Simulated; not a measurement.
# C5H5BrSe at 3 levels of theory: results, times and hardware

C5H5BrSe (SMILES BrC1=CC=CC[Se]1) has 12 atoms, and is taken here as neutral and with spin multiplicity 1. A run at the CCSD(T)/def2-SVP level (159 basis functions) needed 75 s, on 4 threads of an Arm Neoverse V1. Every run below took under five minutes.

Neighbour distances: C–Br 1.90 Å, C–Se 1.90 to 1.98 Å, C–C 1.36 to 1.50 Å, C–H 1.10 to 1.11 Å. Single points, run with an electronic-structure code. Each one ran with 4 threads of an Arm Neoverse V1.

| Method | Basis | Energy (hartree) | Correlation energy (hartree) | Wall time | Notes |
| --- | --- | --- | --- | --- | --- |
| MP2 | def2-TZVPP (321 functions) | −5165.88015 | −1.35514 | 22 s | 23 frozen orbitals |
| CCSD(T) | def2-SVP (159 functions) | −5164.90911 | −1.21003 | 75 s | 23 frozen orbitals |

No cost ratio is given, since the runs differ in settings.

Another geometry was used too. Neighbour distances: C–Br 1.90 Å, C–Se 1.90 to 1.98 Å, C–C 1.34 to 1.49 Å, C–H 1.08 to 1.10 Å. Single point, run with an electronic-structure code. Settings: def2-SVP (159 functions); no search from other starts. r²SCAN-D4 took 2.8 s on 4 threads of an Arm Neoverse V1. Result: energy −5168.33842 hartree.

The CCSD(T)/def2-SVP run was launched with `dft run input.yaml --threads 4 --pin off --max-ram 7830MiB --events-out events.jsonl --progress --plain --runs-dir runs`.

Each time is the wall time of a single run on a host shared with other jobs, which makes it rough. The program was a development build of December 2026, and later builds may differ in speed. Unless noted, its times include a search for a lower state from other starts. The results hold for the settings shown, and need not be converged.
